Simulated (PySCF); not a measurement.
# Timings for C6H10N2: CAM-B3LYP and M06-2X

C6H10N2 (SMILES CCn1cnc(C)c1) has 18 atoms, and is taken here as neutral and with spin multiplicity 1. A run at the M06-2X/6-311G** level (204 basis functions) took 38 s in PySCF, on 1 thread of an Arm Neoverse N1. Every run below took under a minute.

Neighbour distances: C–N 1.30 to 1.44 Å, C–C 1.37 to 1.53 Å, C–H 1.07 to 1.09 Å. NMR calculation with field gradients, run with PySCF 2.14.0 (with in-house routines). Settings: pcSseg-1 (186 functions); density fitting; continuum solvent, benzene. CAM-B3LYP took 54 s on 1 thread of an Arm Neoverse N1. Result: mean C shielding 102.1 ppm, mean H shielding 28.47 ppm, HOMO–LUMO gap 9.49 eV.

The geometry is the same as above. Single point, run with PySCF 2.14.0 (with in-house routines). Settings: 6-311G** (204 functions); density fitting; continuum solvent, cyclohexane. M06-2X took 38 s on 1 thread of an Arm Neoverse N1. Result: energy −344.10017 hartree, HOMO–LUMO gap 9.13 eV, dipole 4.29 D.

Each time is the wall time of a single run on a host shared with other jobs, which makes it rough. The results hold for the settings shown, and need not be converged.
